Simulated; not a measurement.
# C2H7BrGe at 2 levels of theory: results, times and hardware

C2H7BrGe has 11 atoms, and is taken here as neutral and with spin multiplicity 1. A run at the r²SCAN-D4/def2-SVP level (127 basis functions) finished in 1.0 s, on 2 threads of an AMD EPYC 9R45 (Zen 5). Every run below took under ten seconds.

Neighbour distances include: Ge–C 2.05 Å, C–C 1.53 Å, Br–H 1.41 Å, Ge–H 1.62 Å. No bond of normal length joins C2H6Ge and HBr, which come within 2.13 Å. Single points, computed with an electronic-structure code. Each one ran with 2 threads of an AMD EPYC 9R45 (Zen 5).

| Method | Basis | Energy (hartree) | Wall time | Notes |
| --- | --- | --- | --- | --- |
| r²SCAN-D4 | def2-SVP (127 functions) | −4730.83200 | 1.0 s | no search from other starts |
| HF | STO-3G (53 functions) | −4675.21783 | 0.16 s |  |

No cost ratio is given, since the runs differ in settings.

The r²SCAN-D4/def2-SVP run was launched with `dft run input.yaml --threads 2 --pin off --max-ram 4350MiB --events-out events.jsonl --progress --plain --runs-dir runs`.

Times are wall-clock times, each measured once on a shared host, where other jobs can slow it. The times of the program are those of a development build of December 2026. Unless noted, its times include a search for a lower state from other starts. Results belong to these settings; their convergence is not shown here.
